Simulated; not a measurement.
# How long does MP2 take for CH2FOS?

CH2FOS (SMILES O[C](F)S) has 6 atoms, and is taken here as neutral and with spin multiplicity 2. A run at the MP2/def2-TZVPP level (163 basis functions) finished in 6.0 s, on 1 thread of an Arm Neoverse V1.

Neighbour distances include: C–S 1.81 Å, C–F 1.34 Å, C–O 1.35 Å, S–H 1.35 Å. Single points, run with an electronic-structure code. Settings: unrestricted. Each one ran with 1 thread of an Arm Neoverse V1.

| Method | Basis | Energy (hartree) | Correlation energy (hartree) | Dipole (D) | Wall time | Notes |
| --- | --- | --- | --- | --- | --- | --- |
| PBE0 | def2-TZVPD (181 functions) | −612.25538 | – | 2.03 | 14 s | also forces |
| MP2 | def2-TZVPP (163 functions) | −611.71496 | −0.79881 | – | 6.0 s | 8 frozen orbitals |
| CCSD(T) | def2-SVP (70 functions) | −611.16792 | −0.65809 | – | 13 s | 8 frozen orbitals |

No ratio to PBE0/def2-TZVPD is drawn for MP2/def2-TZVPP or CCSD(T)/def2-SVP, since the runs differ in settings.

Another geometry was used too. Neighbour distances include: C–S 1.77 Å, C–F 1.35 Å, C–O 1.34 Å, S–H 1.33 Å. Single point, run with an electronic-structure code. Settings: def2-SVP (70 functions); unrestricted; no search from other starts. r²SCAN-D4 took 3.3 s on 1 thread of an Arm Neoverse V1. Result: energy −612.08261 hartree.

The MP2/def2-TZVPP run was launched with `dft run input.yaml --threads 1 --pin off --max-ram 2610MiB --events-out events.jsonl --progress --plain --runs-dir runs`.

Each time is the wall time of a single run on a host shared with other jobs, which makes it rough. The times of the program are those of a development build of December 2026. Unless noted, its times include a search for a lower state from other starts. The results hold for the settings shown, and need not be converged.
